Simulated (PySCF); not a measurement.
How long does B3LYP take for C6H8GaNO2?

C6H8GaNO2 (SMILES O=COc1cc[n+]([GaH3-])cc1) has 18 atoms, and is taken here as neutral and with spin multiplicity 1. An NMR calculation at the B3LYP/pcSseg-1 level (234 basis functions) needed 92 s in PySCF, on 1 thread of an Arm Neoverse N1. Every run below took under five minutes.

Neighbour distances include: Ga–N 2.13 Å, C–O 1.19 to 1.36 Å, C–N 1.33 to 1.34 Å, C–C 1.38 to 1.40 Å. NMR calculations, computed with PySCF 2.14.0 (with in-house routines). Settings: pcSseg-1 (234 functions); density fitting. Each run used 1 thread of an Arm Neoverse N1.

Method  Mean C shielding (ppm)  Mean H shielding (ppm)  HOMO–LUMO gap (eV)  Wall time  Notes
B3LYP   32.1                    24.44                   4.64                92 s
PBE0    36.5                    24.30                   5.93                95 s       continuum solvent, tetrahydrofuran

No cost ratio is given, since the runs differ in settings.

Times are wall-clock times, each measured once on a shared host, where other jobs can slow it. Results belong to these settings; their convergence is not shown here.
